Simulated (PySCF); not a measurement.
# C6H6O2S: results and run times by method

C6H6O2S (SMILES Cc1ccsc1C(=O)O) has 15 atoms, and is taken here as neutral and with spin multiplicity 1. An NMR calculation at the ωB97X-D/pcSseg-1 level (190 basis functions) needed 57 s in PySCF, on 1 thread of an Intel Xeon at 2.7 GHz.

Neighbour distances include: C–S 1.70 to 1.73 Å, C–O 1.21 to 1.34 Å, C–C 1.37 to 1.50 Å, O–H 0.97 Å. NMR calculations, run with PySCF 2.14.0 (with in-house routines). Settings: pcSseg-1 (190 functions); density fitting. Each one ran with 1 thread of an Intel Xeon at 2.7 GHz.

| Method | Mean C shielding (ppm) | Mean H shielding (ppm) | HOMO–LUMO gap (eV) | Wall time | Notes |
| --- | --- | --- | --- | --- | --- |
| LDA | 54.1 | 26.24 | 3.77 | 39 s |  |
| ωB97X-D | 57.8 | 26.48 | 9.04 | 57 s | continuum solvent, chloroform |

No ratio is drawn from the two times, since the runs differ in settings.

Each time is the wall time of a single run on a host shared with other jobs, which makes it rough. Results belong to these settings; their convergence is not shown here.
